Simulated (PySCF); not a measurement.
# The cost of calculations on Si2P2H6F2

Si2P2H6F2 (SMILES FP(F)P([SiH3])[SiH3]) has 12 atoms, and is taken here as neutral and with spin multiplicity 1. An NMR calculation at the B3LYP/pcSseg-1 level (160 basis functions) finished in 27 s in PySCF, on 1 thread of an Intel Xeon Platinum 8259CL (Cascade Lake).

Neighbour distances: P–P 2.24 Å, Si–P 2.27 Å, P–F 1.61 to 1.62 Å, Si–H 1.49 to 1.50 Å. NMR calculations, computed with PySCF 2.14.0 (with in-house routines). Settings: pcSseg-1 (160 functions); density fitting. Each run used 1 thread of an Intel Xeon Platinum 8259CL (Cascade Lake).

| Method | Mean H shielding (ppm) | HOMO–LUMO gap (eV) | Wall time |
| --- | --- | --- | --- |
| B97-D | 27.43 | 4.41 | 36 s |
| KT2 | 27.10 | 4.25 | 36 s |
| B3LYP | 27.41 | 5.91 | 27 s |
| PBE0 | 27.20 | 6.29 | 22 s |
| mPW1PW91 | 27.28 | 6.32 | 23 s |

At the same numerical settings on the same kind of machine, PBE0 took about 0.61 times as long as B97-D. A ratio under one can come from fewer iterations or a quieter host.

Each time is the wall time of a single run on a host shared with other jobs, which makes it rough. Results belong to these settings; their convergence is not shown here.
